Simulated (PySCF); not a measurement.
# The cost of calculations on C5H11BCl2Ge

C5H11BCl2Ge (SMILES Cl[B](Cl)[GeH]1[CH2]CCC[CH2]1) has 20 atoms, and is taken here as neutral and with spin multiplicity 1. An NMR calculation at the PBE0/pcSseg-1 level (246 basis functions) took 58 s in PySCF, on 1 thread of an Arm Neoverse V1. Every run below took under five minutes.

Neighbour distances include: Ge–C 1.97 Å, B–Ge 2.07 Å, B–Cl 1.75 to 1.76 Å, C–C 1.53 Å. NMR calculations, computed with PySCF 2.14.0 (with in-house routines). Settings: pcSseg-1 (246 functions); density fitting. Hardware for each run: 1 thread of an Arm Neoverse V1.

| Method | Mean C shielding (ppm) | Mean H shielding (ppm) | HOMO–LUMO gap (eV) | Wall time | Notes |
| --- | --- | --- | --- | --- | --- |
| KT2 | 158.6 | 29.37 | 3.82 | 74 s |  |
| PBE0 | 162.8 | 29.59 | 5.67 | 58 s | continuum solvent, chloroform |

No ratio is drawn from the two times, since the runs differ in settings.

Each time is the wall time of a single run on a shared host, where other jobs can slow it. Results belong to these settings; their convergence is not shown here.
